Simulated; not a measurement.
# AlSiSO: results and run times by method

AlSiSO (SMILES O=[Si+][Al+][S-]) has 4 atoms, and is taken here with a charge of +1 and with spin multiplicity 1. A run at the r²SCAN-D4/def2-SVP level (68 basis functions) finished in 3.3 s, on 1 thread of an AMD EPYC (Zen 3). Every run below took under ten seconds.

Neighbour distances: Al–S 2.07 Å, Al–Si 2.54 Å, Si–O 1.50 Å. Single points, computed with an electronic-structure code. Each run used 1 thread of an AMD EPYC (Zen 3).

| Method | Basis | Energy (hartree) | Wall time | Notes |
| --- | --- | --- | --- | --- |
| r²SCAN-D4 | def2-SVP (68 functions) | −1004.54937 | 3.3 s | no search from other starts |
| HF | STO-3G (32 functions) | −991.38467 | 0.45 s |  |

No ratio is drawn from the two times, since the runs differ in settings.

The r²SCAN-D4/def2-SVP run was launched with `dft run input.yaml --threads 1 --pin off --max-ram 2610MiB --events-out events.jsonl --progress --plain --runs-dir runs`.

Times are wall-clock times, each measured once on a shared host, where other jobs can slow it. The times of the program are those of a development build of December 2026. Unless noted, its times include a search for a lower state from other starts. Results belong to these settings; their convergence is not shown here.
